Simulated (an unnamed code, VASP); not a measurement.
# The cost of calculations on OsC2

The system is a crystal of composition OsC2. A relaxation of cell and atoms at the r²SCAN level (3 atoms, 16×16×12 k mesh) took 97 s in the unnamed code, on 1 thread of an Arm Neoverse V1.

Starting cell: 3 atoms, space group P4/mmm, edges of 2.643, 2.643 and 3.840 Å, angles of 90°, 8.94 Å³ per atom. Relaxation of cell and atoms, run with the unnamed code. Settings: plane waves to 500 eV with PAW; a 16×16×12 k mesh; no spin polarisation. r²SCAN took 97 s on 1 thread of an Arm Neoverse V1. Result: relaxed volume 8.94 Å³/atom, no gap.

Starting cell: 3 atoms, space group P4/mmm, edges of 2.629, 2.629 and 3.836 Å, angles of 90°, 8.84 Å³ per atom. Relaxation of cell and atoms, computed with VASP 6.6.1. Settings: plane waves to 600 eV with PAW (C, Os); a 16×16×12 k mesh; no spin polarisation; PBEsol. Result: relaxed volume 8.88 Å³/atom, no gap.

The r²SCAN run was launched with `dft run input.yaml --threads 1 --pin off --max-ram 2560MiB --backend cpu --events-out ev --progress --plain --runs-dir out`.

Times are wall-clock times, each measured once on a host shared with other jobs, which makes it rough. The times of the unnamed code are those of a development build of December 2026. Results belong to these settings; their convergence is not shown here.
